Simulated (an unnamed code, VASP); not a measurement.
# Timings for GdCoSi: PBE, r²SCAN and more

The system is a crystal of composition GdCoSi.

Starting cell: 6 atoms, space group P4/nmm, edges of 3.901, 3.901 and 7.045 Å, angles of 90°, 17.87 Å³ per atom. Relaxations of cell and atoms, computed with the unnamed code. Further output: populations. Settings: plane waves to 420 eV with PAW; an 8×8×6 k mesh; spin-polarised. Hardware for each run: 8 threads of an Intel Xeon 6975P-C (Granite Rapids).
- PBE: 84 s; relaxed volume 17.78 Å³/atom, no gap, net moment 14.36 μB
- PBEsol (also fields on a grid): 59 s; relaxed volume 17.06 Å³/atom, no gap, net moment 14.57 μB

No ratio is drawn from the two times, since the runs differ in settings.

Another cell: 6 atoms, space group P4/nmm, edges of 4.119, 4.119 and 6.501 Å, angles of 90°, 18.38 Å³ per atom. Single point with forces, stress, populations and fields on a grid, run with VASP 6.6.1. Settings: plane waves to 520 eV with PAW (Co, Gd, Si); a 5×5×3 shifted k mesh; spin-polarised; r²SCAN with 1 MPI rank on an Intel Xeon Platinum 8259CL (Cascade Lake). Result: no gap, pressure −3.5 GPa, largest force 0.251 eV/Å, net moment 13.62 μB.

r²SCAN includes a first step with PBE.

Each step of the r²SCAN run was launched with `mpirun -np 1 vasp_std > vasp.out`.

Each time is the wall time of a single run on a host shared with other jobs, which makes it rough. The times of the unnamed code are those of a development build of December 2026. Some runs may not have reached the lowest state. The results hold for the settings shown, and need not be converged.
